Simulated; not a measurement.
# What PBE and PBE0 cost for C35H30N2

C35H30N2 (SMILES CN(C)c1ccc(C=Cc2ccc(C=Cc3ccc(C=Cc4ccc(C=CC#N)cc4)cc3)cc2)cc1) has 67 atoms, and is taken here as neutral and with spin multiplicity 3, which need not be its ground state. A run at the PBE0-D4/def2-SVP level (668 basis functions) took 24 s, on one NVIDIA H100 GPU and 2 threads of an AMD EPYC 7R13 (Zen 3). Every run below took under a minute.

Neighbour distances: C–N 1.17 to 1.45 Å, C–C 1.36 to 1.45 Å, C–H 1.09 to 1.11 Å. Single points, run with an electronic-structure code. Settings: def2-SVP (668 functions); unrestricted; no search from other starts; density fitting. Hardware for each run: one NVIDIA H100 GPU and 2 threads of an AMD EPYC 7R13 (Zen 3).

| Method | Energy (hartree) | Wall time | Notes |
| --- | --- | --- | --- |
| PBE-D4 | −1458.37354 | 21 s | started from an earlier run |
| PBE0-D4 | −1458.48305 | 24 s |  |

No cost ratio is given, since the runs differ in settings. A busy host probably lengthened the run of PBE-D4.

The PBE0-D4 run was launched with `dft run in.yaml --threads 2 --pin off --events-out ev --progress --plain --max-ram 32768MiB --backend cuda --devices 0, --max-vram 18GiB`.

Times are wall-clock times, each measured once on a host shared with other jobs, which makes it rough. Other jobs may have used the GPU too. The times of the program are those of a development build of December 2026. The results hold for the settings shown, and need not be converged.
